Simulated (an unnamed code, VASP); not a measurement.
# What r²SCAN cost for LaMoO3

The system is a crystal of composition LaMoO3. A run at the r²SCAN level (10 atoms, 5×5×5 k mesh) finished in 2.5 min in the unnamed code, on 2 threads of an Intel Xeon Platinum 8259CL (Cascade Lake), building on an earlier run.

Cell: 5 atoms, space group Pm-3m, edges of 4.126 Å, angles of 90°, 14.05 Å³ per atom. Single point with populations, computed with VASP 6.6.1. Settings: plane waves to 600 eV with PAW (La, Mo_sv, O); a 6×6×6 k mesh; spin-polarised; PBE+U (U = 2.06 eV on Mo). Result: no gap, pressure −4.8 GPa, net moment 2.76 μB.

A busy host probably lengthened the run of PBE+U.

Another cell: 10 atoms, space group Pm-3m, edges of 6.083 Å, angles of 60°, 15.92 Å³ per atom. Single point with forces, stress, bands on a path, DOS, Bader charges, populations and fields on a grid, run with the unnamed code. Settings: plane waves to 500 eV with PAW; a 5×5×5 k mesh; spin-polarised; started from an earlier run. r²SCAN took 2.5 min on 2 threads of an Intel Xeon Platinum 8259CL (Cascade Lake). Result: gap 0.64 eV, pressure −24.1 GPa.

The r²SCAN run was launched with `dft run input.yaml --threads 2 --pin off --max-ram 5120MiB --backend cpu --events-out ev --progress --plain --runs-dir out`.

Each time is the wall time of a single run on a shared host, where other jobs can slow it. The unnamed code was a development build of December 2026, and later builds may differ in speed. Gaps are read on the k mesh, which can miss the band edges. The results hold for the settings shown, and need not be converged.
